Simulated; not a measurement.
# The cost of calculations on Y2TlC2

The system is a crystal of composition Y2TlC2. A relaxation of cell and atoms at the r²SCAN level (5 atoms, 6×6×6 k mesh) took 4.7 min, on 1 thread of an Arm Neoverse V1. Every run below took under five minutes.

Starting cell: 5 atoms, space group Immm, edges of 5.363 Å, angles of 137.4°, 118.8° and 77.5°, 17.82 Å³ per atom. Relaxation of cell and atoms, computed with an electronic-structure code. Settings: plane waves to 500 eV with PAW; a 6×6×6 k mesh; no spin polarisation. r²SCAN took 4.7 min on 1 thread of an Arm Neoverse V1. Result: relaxed volume 19.08 Å³/atom, no gap.

Starting cell: 5 atoms, space group Immm, edges of 5.312 Å, angles of 137.3°, 118.7° and 77.6°, 17.36 Å³ per atom. Relaxation of cell and atoms, run with an electronic-structure code. Settings: plane waves to 420 eV with PAW; a 6×6×6 k mesh; no spin polarisation. PBEsol took 94 s on 1 thread of an Intel Xeon Platinum 8488C (Sapphire Rapids). Result: relaxed volume 17.06 Å³/atom, no gap.

The r²SCAN run was launched with `dft run input.yaml --threads 1 --pin off --max-ram 2560MiB --backend cpu --events-out ev --progress --plain --runs-dir out`.

Each time is the wall time of a single run on a shared host, where other jobs can slow it. The times of the program are those of a development build of December 2026. Results belong to these settings; their convergence is not shown here.
